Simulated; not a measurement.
# How long does B3LYP take for CF2I2?

CF2I2 (SMILES F[C-](F)[I+]I) has 5 atoms, and is taken here as neutral and with spin multiplicity 1. A geometry optimisation at the B3LYP-D4/def2-TZVPP level (193 basis functions) needed 22 s, on 4 threads of an Intel Xeon 6975P-C (Granite Rapids).

Neighbour distances at the start: I–I 2.89 Å, C–I 2.24 Å, C–F 1.31 Å. Geometry optimisations, computed with an electronic-structure code. Settings: core potential.

| Method | Basis | Energy (hartree) | Dipole (D) | Wall time | Hardware |
| --- | --- | --- | --- | --- | --- |
| PBE-D4 | def2-SVP (94 functions) | −832.70333 | 4.22 | 20 s | 2 threads, Arm Neoverse N1 |
| r²SCAN-D4 | def2-TZVPP (193 functions) | −833.38666 | 3.74 | 17 s | 4 threads, Intel Xeon 6975P-C (Granite Rapids) |
| HF | def2-SVP (94 functions) | −829.78827 | 1.54 | 50 s | 2 threads, Arm Neoverse N1 |
| B3LYP-D4 | def2-TZVPP (193 functions) | −833.44803 | 3.35 | 22 s | 4 threads, Intel Xeon 6975P-C (Granite Rapids) |
| PBE0-D4 | def2-TZVPP (193 functions) | −833.04570 | 3.78 | 75 s | 4 threads, Intel Xeon at 2.5 GHz (Skylake/Cascade Lake) |

No ratio to PBE-D4/def2-SVP is drawn for r²SCAN-D4/def2-TZVPP, B3LYP-D4/def2-TZVPP or PBE0-D4/def2-TZVPP, since the runs differ in hardware and settings.

The B3LYP-D4/def2-TZVPP run was launched with `dft run input.yaml --threads 4 --pin off --max-ram 10240MiB --backend cpu --events-out ev --progress --plain --runs-dir out`.

Each time is the wall time of a single run on a host shared with other jobs, which makes it rough. The program was a development build of December 2026, and later builds may differ in speed. Unless noted, its times include a search for a lower state from other starts. Results belong to these settings; their convergence is not shown here.
